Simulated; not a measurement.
Cd2N2H6 at 3 levels of theory: results, times and hardware

Cd2N2H6 has 10 atoms, and is taken here with a charge of −1 and with spin multiplicity 2. A run at the PBE0-D4/def2-TZVPD level (208 basis functions) finished in 12 s, on 4 threads of an Arm Neoverse V2, building on an earlier run. Every run below took under a minute.

Neighbour distances: Cd–Cd 3.39 Å, Cd–N 2.26 Å, Cd–H 1.69 Å, N–H 1.03 Å. Single points, computed with an electronic-structure code. Settings: def2-TZVPD (208 functions); unrestricted; no search from other starts; core potential; started from an earlier run. Each one ran with 4 threads of an Arm Neoverse V2.

Method     Energy (hartree)  Wall time
PBE-D4     −448.55485        6.5 s
r²SCAN-D4  −448.73252        27 s
PBE0-D4    −448.53356        12 s

No ratio to PBE-D4 is drawn for r²SCAN-D4 or PBE0-D4, because of a start from an earlier run. The highest filled level lies above zero in at least one run, where the extra charge is then held only by the finite basis.

The PBE0-D4 run was launched with:
    dft run in.yaml --threads 4 --pin off --events-out ev --progress --plain --max-ram 3916MiB

Each time is the wall time of a single run on a host shared with other jobs, which makes it rough. The times of the program are those of a development build of December 2026. Results belong to these settings; their convergence is not shown here.
